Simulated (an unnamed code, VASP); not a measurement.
How long does HSE06 take for Sn8O15?

The system is a supercell of composition Sn8O15 with a charge of +1 per cell. A run at the HSE06 level (23 atoms, 1×1×1 shifted k mesh) took 35 s in the unnamed code, on one NVIDIA H100 GPU and 2 threads of an AMD EPYC 7R13 (Zen 3), building on an earlier run.

Cell: 23 atoms, edges of 6.827, 6.827 and 6.476 Å, angles of 90°, 13.12 Å³ per atom. Single points with forces, computed with the unnamed code. Settings: a 1×1×1 shifted k mesh; spin-polarised; total moment held. Hardware for each run: one NVIDIA H100 GPU and 2 threads of an AMD EPYC 7R13 (Zen 3).

Method  Basis                         Gap (eV)  Largest force (eV/Å)  Net moment (μB)  Wall time  Notes
PBE     PAW (an earlier set), 550 eV  0.45      0.013                 1.00             4.3 s
r²SCAN  PAW (an earlier set), 500 eV  0.77      0.132                 1.00             9.1 s
HSE06   PAW (an earlier set), 420 eV  1.33      0.299                 1.00             35 s       started from an earlier run; also populations, field gradients and analysis of states

No ratio to PBE is drawn for r²SCAN or HSE06, since the runs differ in settings. At one k point in this cell, the results of HSE06 may be off.

The cell is the same as above. Single points with forces, stress and populations, run with VASP 6.6.1. Settings: a 1×1×1 shifted k mesh; spin-polarised; symmetry off; total moment held. Each run used 1 MPI rank on an AMD EPYC (Zen 5).

Method  Basis                  Largest force (eV/Å)  Net moment (μB)  Notes
PBE     PAW (O, Sn_d), 520 eV  0.037                 1.00             also fields on a grid
r²SCAN  PAW (O, Sn_d), 580 eV  0.116                 1.00
HSE06   PAW (O, Sn_d), 520 eV  0.261                 1.00             PRECFOCK = Fast; also field gradients

Each step of the HSE06 (VASP) run was launched with:
    mpirun -np 1 vasp_std > vasp.out

Each time is the wall time of a single run on a shared host, where other jobs can slow it. Other jobs may have used the GPU too. The times of the unnamed code are those of a development build of December 2026. With spin, its times can include a search for a lower state. Gaps lie between the cell's highest filled and lowest empty level on the k mesh. The 1×1×1 mesh is coarse, and a denser one would cost more. The results hold for the settings shown, and need not be converged.
